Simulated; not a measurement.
# Timings for C5H6OS: r²SCAN, CCSD(T) and more

C5H6OS (SMILES CCC(=O)C=C=S) has 13 atoms, and is taken here as neutral and with spin multiplicity 1. A run at the CCSD(T)/def2-SVP level (132 basis functions) needed 42 s, on 2 threads of an Arm Neoverse V2. Every run below took under a minute.

Neighbour distances: C–S 1.56 Å, C–O 1.21 Å, C–C 1.32 to 1.52 Å, C–H 1.09 to 1.10 Å. Single points, computed with an electronic-structure code. Each one ran with 2 threads of an Arm Neoverse V2.
- PBE0 (def2-SVPD, 198 functions; also forces): 9.9 s; energy −666.76353 hartree, HOMO–LUMO gap 4.35 eV, dipole 2.56 D
- MP2 (def2-TZVPP, 312 functions; 11 frozen orbitals): 16 s; energy −666.50211 hartree, correlation energy −1.20636 hartree
- CCSD(T) (def2-SVP, 132 functions; 11 frozen orbitals): 42 s; energy −665.92185 hartree, correlation energy −1.06946 hartree

No ratio to PBE0/def2-SVPD is drawn for MP2/def2-TZVPP or CCSD(T)/def2-SVP, since the runs differ in settings.

Another geometry was used too. Neighbour distances: C–S 1.55 Å, C–O 1.21 Å, C–C 1.30 to 1.53 Å, C–H 1.08 to 1.09 Å. Single point, computed with an electronic-structure code. Settings: def2-SVP (132 functions); no search from other starts. r²SCAN-D4 took 3.6 s on 2 threads of an Arm Neoverse V2. Result: energy −667.01832 hartree, HOMO–LUMO gap 2.76 eV.

The CCSD(T)/def2-SVP run was launched with `dft run input.yaml --threads 2 --pin off --max-ram 5220MiB --events-out events.jsonl --progress --plain --runs-dir runs`.

Each time is the wall time of a single run on a host shared with other jobs, which makes it rough. The program was a development build of December 2026, and later builds may differ in speed. Unless noted, its times include a search for a lower state from other starts. Results belong to these settings; their convergence is not shown here.
